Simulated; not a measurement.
# The cost of calculations on C5H7NS

C5H7NS (SMILES NC1=C(S)CC=C1) has 14 atoms, and is taken here as neutral and with spin multiplicity 3, which need not be its ground state. A run at the PBE0/def2-SVPD level (203 basis functions) needed 25 s, on 2 threads of an Arm Neoverse V1.

Neighbour distances include: C–S 1.76 Å, C–N 1.37 Å, C–C 1.36 to 1.51 Å, S–H 1.37 Å. Single point, computed with an electronic-structure code. Settings: def2-SVPD (203 functions); unrestricted. PBE0 took 25 s on 2 threads of an Arm Neoverse V1. Result: energy −646.84514 hartree.

Another geometry was used too. Neighbour distances include: C–S 1.76 Å, C–N 1.38 Å, C–C 1.34 to 1.50 Å, S–H 1.33 Å. Single point, computed with an electronic-structure code. Settings: def2-SVP (137 functions); unrestricted; no search from other starts. r²SCAN-D4 took 9.9 s on 2 threads of an Arm Neoverse V1. Result: energy −647.08448 hartree.

The PBE0/def2-SVPD run was launched with `dft run input.yaml --threads 2 --pin off --max-ram 5220MiB --events-out events.jsonl --progress --plain --runs-dir runs`.

Each time is the wall time of a single run on a host shared with other jobs, which makes it rough. The times of the program are those of a development build of December 2026. Unless noted, its times include a search for a lower state from other starts. Results belong to these settings; their convergence is not shown here.
